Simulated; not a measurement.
# The cost of calculations on C2H7InO3

C2H7InO3 has 13 atoms, and is taken here as neutral and with spin multiplicity 1. A run at the r²SCAN-D4/def2-SVP level (131 basis functions) took 5.1 s, on 2 threads of an Intel Xeon at 2.5 GHz (Skylake/Cascade Lake). Every run below took under ten seconds.

Neighbour distances include: In–O 2.08 to 2.45 Å, In–C 2.57 Å, C–O 1.32 to 1.43 Å, In–H 1.69 Å. Single points, computed with an electronic-structure code. Each run used 2 threads of an Intel Xeon at 2.5 GHz (Skylake/Cascade Lake).
- r²SCAN-D4 (def2-SVP, 131 functions; no search from other starts; core potential): 5.1 s; energy −495.89290 hartree
- HF (STO-3G, 59 functions): 1.9 s; energy −5983.32268 hartree

No cost ratio is given, since the runs differ in settings.

The r²SCAN-D4/def2-SVP run was launched with `dft run input.yaml --threads 2 --pin off --max-ram 4350MiB --events-out events.jsonl --progress --plain --runs-dir runs`.

Times are wall-clock times, each measured once on a host shared with other jobs, which makes it rough. The times of the program are those of a development build of December 2026. Unless noted, its times include a search for a lower state from other starts. The results hold for the settings shown, and need not be converged.
